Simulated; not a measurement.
# Cs7TiPb8Br24 at 2 levels of theory: results, times and hardware

The system is a supercell of composition Cs7TiPb8Br24 with a charge of +1 per cell. A run at the HSE06 level (40 atoms, 1×1×1 shifted k mesh) needed 18 s, on one NVIDIA GB200 GPU and 8 threads of an Arm Neoverse V2.

Cell: 40 atoms, edges of 11.763 Å, angles of 90°, 40.69 Å³ per atom. Single point with forces, populations and analysis of states, computed with an electronic-structure code. Settings: plane waves to 420 eV with PAW; a 1×1×1 shifted k mesh; no spin polarisation; symmetry off. HSE06 took 18 s on one NVIDIA GB200 GPU and 8 threads of an Arm Neoverse V2. Result: gap 1.69 eV, largest force 0.579 eV/Å.

The forces show that the atoms are well away from equilibrium.

Starting cell: 40 atoms, edges of 11.763 Å, angles of 90°, 40.69 Å³ per atom. Its atoms' positions may differ from those above. Relaxation of the atoms, computed with an electronic-structure code. Further output: populations. Settings: plane waves to 420 eV with PAW; a 1×1×1 shifted k mesh; spin-polarised; symmetry off. PBEsol took 61 s on one NVIDIA GB300 GPU and 8 threads of an Arm Neoverse V2. Result: gap 0.52 eV, net moment 2.00 μB.

The HSE06 run was launched with `dft run in.yaml --threads 8 --pin off --max-ram 118750MiB --runs-dir r --events-out ev --progress --plain --backend cuda --devices 0, --max-vram 170GiB`.

Times are wall-clock times, each measured once on a shared host, where other jobs can slow it. Other jobs may have used the GPU too. The times of the program are those of a development build of December 2026. With spin, its times can include a search for a lower state. Gaps lie between the cell's highest filled and lowest empty level on the k mesh. Results belong to these settings; their convergence is not shown here.
